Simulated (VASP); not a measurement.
# Zn16Ge3Si13P32: results and run times by method

The system is a periodic cell of composition Zn16Ge3Si13P32. A run at the HSE06 level (64 atoms, 1×1×1 k mesh) took 9.2 min in VASP, on one NVIDIA H100 GPU and 1 MPI rank on an Intel Xeon Platinum 8481C (Sapphire Rapids).

Cell: 64 atoms, space group P1, edges of 10.734, 10.734 and 10.491 Å, angles of 90°, 18.89 Å³ per atom. Single points with forces and stress, computed with VASP 6.6.1. Settings: no spin polarisation.

| Method | Basis | k mesh | Gap (eV) | Pressure (GPa) | Largest force (eV/Å) | Wall time | Hardware | Notes |
| --- | --- | --- | --- | --- | --- | --- | --- | --- |
| PBEsol | PAW (Ge_d, P, Si, Zn), 550 eV | 1×1×1 shifted | 1.75 | 0.1 | 0.038 | 11 min | 1 MPI rank, Intel Xeon (Emerald Rapids) | symmetry off; also fields on a grid |
| HSE06 | PAW (Ge_d, P, Si, Zn), 520 eV | 1×1×1 | 1.98 | 2.1 | 0.567 | 9.2 min | 1 × NVIDIA H100 + 1 MPI rank, Intel Xeon Platinum 8481C (Sapphire Rapids) | PRECFOCK = Fast |

No cost ratio is given, since the runs differ in hardware and settings. The time of HSE06 includes a first step with PBE, which took 86 s.

Each step of the HSE06 run was launched with `mpirun -np 1 vasp_gam > vasp.out`.

Each time is the wall time of a single run on a shared host, where other jobs can slow it. Other jobs may have used the GPU too. Gaps are read on the k mesh, which can miss the band edges. The results hold for the settings shown, and need not be converged.
